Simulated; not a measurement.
# C2H7N2Si at 8 levels of theory: results, times and hardware

C2H7N2Si (SMILES C=C[Si](N)N) has 12 atoms, and is taken here as neutral and with spin multiplicity 2. A run at the CCSD(T)/def2-TZVPP level (264 basis functions) finished in 11 s, on one NVIDIA H100 GPU and 2 threads of an AMD EPYC 7R13 (Zen 3). Every run below took under a minute.

Neighbour distances include: Si–N 1.71 to 1.72 Å, Si–C 1.85 Å, C–C 1.33 Å, N–H 1.00 to 1.01 Å. Single points, computed with an electronic-structure code. Settings: unrestricted.

| Method | Basis | Energy (hartree) | Correlation energy (hartree) | Dipole (D) | Wall time | Hardware | Notes |
| --- | --- | --- | --- | --- | --- | --- | --- |
| PBE-D4 | def2-TZVPP (264 functions) | −479.12576 | – | 1.30 | 6.5 s | 2 threads, AMD EPYC 7R13 (Zen 3) | also forces |
| r²SCAN-D4 | def2-TZVPP (264 functions) | −479.37654 | – | 1.24 | 12 s | 2 threads, AMD EPYC 7R13 (Zen 3) | also forces |
| B3LYP-D4 | def2-TZVPP (264 functions) | −479.55129 | – | 1.15 | 13 s | 2 threads, AMD EPYC 7R13 (Zen 3) | also forces |
| PBE0-D4 | def2-TZVPP (264 functions) | −479.16818 | – | – | 10 s | 2 threads, AMD EPYC 7R13 (Zen 3) |  |
| ωB97M-V | def2-TZVPP (264 functions) | −479.40138 | – | 1.09 | 27 s | 2 threads, AMD EPYC 7R13 (Zen 3) | also forces |
| B2PLYP | def2-TZVPP (264 functions) | −479.22742 | – | – | 16 s | 2 threads, AMD EPYC 7R13 (Zen 3) | 9 frozen orbitals |
| MP2 | def2-QZVPP (508 functions) | −478.66697 | −0.90468 | – | 4.8 s | 1 × NVIDIA H100 + 2 threads, AMD EPYC 7R13 (Zen 3) | 9 frozen orbitals |
| CCSD(T) | def2-TZVPP (264 functions) | −478.67185 | −0.92835 | – | 11 s | 1 × NVIDIA H100 + 2 threads, AMD EPYC 7R13 (Zen 3) | 9 frozen orbitals |

No ratio to PBE-D4/def2-TZVPP is drawn for the higher levels, because of different hardware or settings or searches for a lower state.

Neighbour distances at the start include: Si–N 1.73 Å, Si–C 1.86 Å, C–C 1.34 Å, N–H 1.01 Å. Geometry optimisation, run with an electronic-structure code. Settings: def2-TZVP (203 functions); unrestricted. PBE0-D4 took 35 s on one NVIDIA H100 GPU and 2 threads of an AMD EPYC 7R13 (Zen 3). Result: energy −479.16360 hartree, dipole 1.16 D.

The CCSD(T)/def2-TZVPP run was launched with `dft run in.yaml --threads 2 --pin off --events-out ev --progress --plain --max-ram 22528MiB --backend cuda --devices 0, --max-vram 18GiB`.

Times are wall-clock times, each measured once on a host shared with other jobs, which makes it rough. Other jobs may have used the GPU too. The times of the program are those of a development build of December 2026. Unless noted, its times include a search for a lower state from other starts. The results hold for the settings shown, and need not be converged.
